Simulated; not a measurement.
# The cost of calculations on Cd16PS15

The system is a supercell of composition Cd16PS15 with a charge of +1 per cell. A run at the HSE06 level (32 atoms, 1×1×1 shifted k mesh) finished in 40 s, on one NVIDIA H100 GPU and 2 threads of an AMD EPYC 7R13 (Zen 3), building on an earlier run. Every run below took under a minute.

Cell: 32 atoms, edges of 8.328, 8.328 and 13.535 Å, angles of 90°, 90° and 120°, 25.40 Å³ per atom. Single points with forces, run with an electronic-structure code. Settings: a 1×1×1 shifted k mesh; spin-polarised; total moment held. Each one ran with one NVIDIA H100 GPU and 2 threads of an AMD EPYC 7R13 (Zen 3).
- LDA (plane waves to 420 eV with PAW (an earlier set)): 2.6 s; gap 0.29 eV, largest force 0.058 eV/Å, net moment 2.00 μB
- PBE (plane waves to 550 eV with PAW (an earlier set)): 2.4 s; gap 0.38 eV, largest force 0.012 eV/Å, net moment 2.00 μB
- r²SCAN (plane waves to 500 eV with PAW (an earlier set)): 2.7 s; gap 0.54 eV, largest force 0.175 eV/Å, net moment 2.00 μB
- HSE06 (plane waves to 420 eV with PAW (an earlier set); started from an earlier run; also populations, field gradients and analysis of states): 40 s; largest force 0.447 eV/Å

No ratio to PBE is drawn for r²SCAN or HSE06, since the runs differ in settings. At one k point in this cell, the results of HSE06 may be off.

Each time is the wall time of a single run on a host shared with other jobs, which makes it rough. Other jobs may have used the GPU too. The program was a development build of December 2026, and later builds may differ in speed. With spin, its times can include a search for a lower state. Gaps lie between the cell's highest filled and lowest empty level on the k mesh. The 1×1×1 mesh is coarse, and a denser one would cost more. The results hold for the settings shown, and need not be converged.
